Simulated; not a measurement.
# What PBE and CCSD(T) cost for Al2SiO5

Al2SiO5 has 8 atoms, and is taken here as neutral and with spin multiplicity 1. A run at the CCSD(T)/def2-SVP level (124 basis functions) needed 16 s, on 4 threads of an Arm Neoverse V1, building on an earlier run.

Neighbour distances: Al–Si 2.48 Å, Al–Al 2.61 Å, Si–O 1.53 to 1.70 Å, Al–O 1.63 to 2.01 Å. Single points, run with an electronic-structure code. Settings: no search from other starts; started from an earlier run. Each run used 4 threads of an Arm Neoverse V1.
- PBE-D4 (def2-TZVP, 266 functions; also forces): 4.2 s; energy −1150.15472 hartree, HOMO–LUMO gap 0.54 eV, dipole 7.83 D
- r²SCAN-D4 (def2-TZVP, 266 functions): 7.5 s; energy −1150.69327 hartree, HOMO–LUMO gap 0.93 eV
- BHLYP-D4 (def2-TZVP, 266 functions): 8.0 s; energy −1150.75797 hartree, HOMO–LUMO gap 4.41 eV
- PBE0-D4 (def2-TZVP, 266 functions): 8.5 s; energy −1150.18646 hartree, HOMO–LUMO gap 2.48 eV
- r²SCANh-D4 (def2-TZVP, 266 functions): 11 s; energy −1150.65462 hartree, HOMO–LUMO gap 1.66 eV
- CCSD(T) (def2-SVP, 124 functions; 20 frozen orbitals): 16 s; energy −1147.90904 hartree, correlation energy −1.17212 hartree

No ratio to PBE-D4/def2-TZVP is drawn for the higher levels, since the runs differ in settings.

The CCSD(T)/def2-SVP run was launched with `dft run in.yaml --threads 4 --pin off --events-out ev --progress --plain --max-ram 4787MiB`.

Times are wall-clock times, each measured once on a shared host, where other jobs can slow it. The times of the program are those of a development build of December 2026. The results hold for the settings shown, and need not be converged.
